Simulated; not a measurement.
Timings for K2S: PBE, RPA@PBE and more

K2S has 3 atoms, and is taken here with a charge of +1 and with spin multiplicity 4, which need not be its ground state. A run at the RPA@PBE/def2-TZVP level (103 basis functions) took 2.3 s, on 4 threads of an Arm Neoverse V2, building on an earlier run.

No bond of normal length joins K, K and S, which come within 3.88 Å. Single points, run with an electronic-structure code. Settings: def2-TZVP (103 functions); unrestricted; no search from other starts; started from an earlier run. Each run used 4 threads of an Arm Neoverse V2.

Method     Energy (hartree)  Correlation energy (hartree)  Wall time  Notes
LDA        −1592.93202       –                             0.85 s
PBE-D4     −1597.19338       –                             2.0 s
r²SCAN-D4  −1597.69257       –                             9.0 s
HF         −1595.67000       –                             0.70 s
BHLYP-D4   −1597.83146       –                             3.9 s
HSE06-D4   −1597.29889       –                             3.7 s
ωB97M-V    −1597.71213       –                             13 s
MP2        −1596.09937       −0.42937                      0.75 s     15 frozen orbitals
RPA@PBE    −1596.38299       −0.73267                      2.3 s      15 frozen orbitals

No ratio to PBE-D4 is drawn for the higher levels, because of a start from an earlier run.

The RPA@PBE run was launched with:
    dft run in.yaml --threads 4 --pin off --events-out ev --progress --plain --max-ram 3916MiB

Times are wall-clock times, each measured once on a host shared with other jobs, which makes it rough. The program was a development build of December 2026, and later builds may differ in speed. The results hold for the settings shown, and need not be converged.
